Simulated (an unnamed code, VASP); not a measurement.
The cost of calculations on LaTe

The system is a periodic cell of composition LaTe. A run at the r²SCAN level (32 atoms, 2×2×2 shifted k mesh) finished in 41 min in VASP, with 4 MPI ranks on an Intel Xeon Platinum 8375C (Ice Lake).

Cell: 32 atoms, space group Fm-3m, edges of 11.074 Å, angles of 109.5°, 32.67 Å³ per atom. Single point with forces and stress, run with the unnamed code. Settings: plane waves to 420 eV with PAW; a 3×3×3 k mesh; no spin polarisation; PBEsol. Result: no gap, pressure −0.1 GPa.

Another cell: 32 atoms, space group Fm-3m, edges of 11.253 Å, angles of 109.5°, 34.28 Å³ per atom. Single point with fields on a grid, computed with VASP 6.6.1. Settings: plane waves to 550 eV with PAW (La, Te); a 2×2×2 shifted k mesh; no spin polarisation. r²SCAN took 41 min with 4 MPI ranks on an Intel Xeon Platinum 8375C (Ice Lake). Result: no gap, pressure −0.2 GPa.

The time of r²SCAN includes a first step with PBE, which took 12 min.

Each step of the r²SCAN run was launched with:
    mpirun -np 4 vasp_std > vasp.out

Each time is the wall time of a single run on a shared host, where other jobs can slow it. Results belong to these settings; their convergence is not shown here.
